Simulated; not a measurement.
# The cost of calculations on Si2H5ClF2

Si2H5ClF2 has 10 atoms, and is taken here as neutral and with spin multiplicity 1. A run at the CCSD(T)/def2-TZVPP level (258 basis functions) took 59 s, on 8 threads of a virtual AMD Turin. Every run below took under five minutes.

Neighbour distances: Si–Cl 2.02 Å, Si–F 1.58 Å, Si–H 1.46 to 1.49 Å. No bond of normal length joins SiHClF2 and SiH4, which come within 3.14 Å. The geometry need not be a minimum. Single points, run with an electronic-structure code. Hardware for each run: 8 threads of a virtual AMD Turin.

| Method | Basis | Energy (hartree) | Correlation energy (hartree) | HOMO–LUMO gap (eV) | Wall time | Notes |
| --- | --- | --- | --- | --- | --- | --- |
| LDA | def2-TZVPP (258 functions) | −1237.04261 | – | – | 0.95 s |  |
| PBE-D4 | def2-TZVPP (258 functions) | −1241.48388 | – | – | 1.3 s |  |
| B97M-V | def2-TZVPP (258 functions) | −1241.83370 | – | – | 3.5 s |  |
| r²SCAN-D4 | def2-TZVPP (258 functions) | −1242.00782 | – | – | 1.9 s |  |
| HF | STO-3G (42 functions) | −1224.84405 | – | – | 0.25 s |  |
| B3LYP-D4 | def2-TZVPP (258 functions) | −1242.24823 | – | – | 1.7 s |  |
| PBE0-D4 | def2-TZVPP (258 functions) | −1241.58376 | – | 10.19 | 2.0 s |  |
| ωB97M-V | def2-TZVPP (258 functions) | −1242.04840 | – | – | 3.9 s |  |
| B2PLYP | def2-TZVPP (258 functions) | −1241.69693 | – | – | 3.2 s | 17 frozen orbitals |
| MP2 | def2-QZVPP (474 functions) | −1240.54323 | −1.03645 | – | 9.5 s | 17 frozen orbitals |
| RPA@PBE | def2-TZVPP (258 functions) | −1240.95346 | −1.56087 | – | 2.8 s | 17 frozen orbitals |
| CCSD(T) | def2-TZVPP (258 functions) | −1240.49613 | −1.03093 | – | 59 s | 17 frozen orbitals |

At the same numerical settings on the same kind of machine, B2PLYP/def2-TZVPP took about 2.4 times as long as PBE-D4/def2-TZVPP, RPA@PBE/def2-TZVPP about 2.2 times and CCSD(T)/def2-TZVPP about 46 times. No ratio to PBE-D4/def2-TZVPP is drawn for MP2/def2-QZVPP, since the runs differ in settings.

The CCSD(T)/def2-TZVPP run was launched with `dft run in.yaml --threads 8 --pin off --events-out ev --progress --plain --max-ram 19148MiB`.

Times are wall-clock times, each measured once on a shared host, where other jobs can slow it. The times of the program are those of a development build of December 2026. Unless noted, its times include a search for a lower state from other starts. The results hold for the settings shown, and need not be converged.
